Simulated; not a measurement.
# Ta24O60Cl: results and run times by method

The system is a supercell of composition Ta24O60Cl. A run at the HSE06 level (85 atoms, 1×1×1 k mesh) needed 59 s, on one NVIDIA H100 GPU and 4 threads of an AMD EPYC 7R13 (Zen 3), building on an earlier run. Every run below took under five minutes.

Cell: 85 atoms, edges of 13.272, 13.272 and 10.709 Å, angles of 90°, 90° and 50.9°, 17.22 Å³ per atom. Single points with forces, computed with an electronic-structure code. Settings: spin-polarised; total moment held. Hardware for each run: one NVIDIA H100 GPU and 4 threads of an AMD EPYC 7R13 (Zen 3).
- PBEsol (plane waves to 420 eV with PAW (an earlier set); 2×2×2 shifted mesh; started from an earlier run; also populations, field gradients and analysis of states): 30 s; gap 0.77 eV, largest force 0.091 eV/Å, net moment 1.00 μB
- r²SCAN (plane waves to 500 eV with PAW (an earlier set); 1×1×1 mesh): 4.6 s; gap 1.24 eV, largest force 0.359 eV/Å, net moment 1.00 μB
- HSE06 (plane waves to 420 eV with PAW (an earlier set); 1×1×1 mesh; started from an earlier run; also populations, field gradients and analysis of states): 59 s; gap 2.35 eV, largest force 0.549 eV/Å, net moment 1.00 μB

No ratio to PBEsol is drawn for r²SCAN or HSE06, since the runs differ in settings.

Times are wall-clock times, each measured once on a shared host, where other jobs can slow it. Other jobs may have used the GPU too. The times of the program are those of a development build of December 2026. With spin, its times can include a search for a lower state. Gaps lie between the cell's highest filled and lowest empty level on the k mesh. The results hold for the settings shown, and need not be converged.
